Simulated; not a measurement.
# How long does r²SCAN take for CH7MoN3O?

CH7MoN3O has 13 atoms, and is taken here as neutral and with spin multiplicity 1. A run at the r²SCAN-D4/def2-SVP level (136 basis functions) finished in 6.9 s, on 2 threads of an Arm Neoverse N1. Every run below took under ten seconds.

Neighbour distances include: Mo–O 1.73 Å, Mo–N 1.73 to 1.90 Å, N–O 1.28 Å, C–N 1.43 Å. Single points, computed with an electronic-structure code. Each run used 2 threads of an Arm Neoverse N1.

| Method | Basis | Energy (hartree) | HOMO–LUMO gap (eV) | Wall time | Notes |
| --- | --- | --- | --- | --- | --- |
| r²SCAN-D4 | def2-SVP (136 functions) | −349.62090 | 1.99 | 6.9 s | no search from other starts; core potential |
| HF | STO-3G (59 functions) | −4212.40670 | – | 1.2 s |  |

No cost ratio is given, since the runs differ in settings.

The r²SCAN-D4/def2-SVP run was launched with `dft run input.yaml --threads 2 --pin off --max-ram 6090MiB --events-out events.jsonl --progress --plain --runs-dir runs`.

Times are wall-clock times, each measured once on a host shared with other jobs, which makes it rough. The times of the program are those of a development build of December 2026. Unless noted, its times include a search for a lower state from other starts. The results hold for the settings shown, and need not be converged.
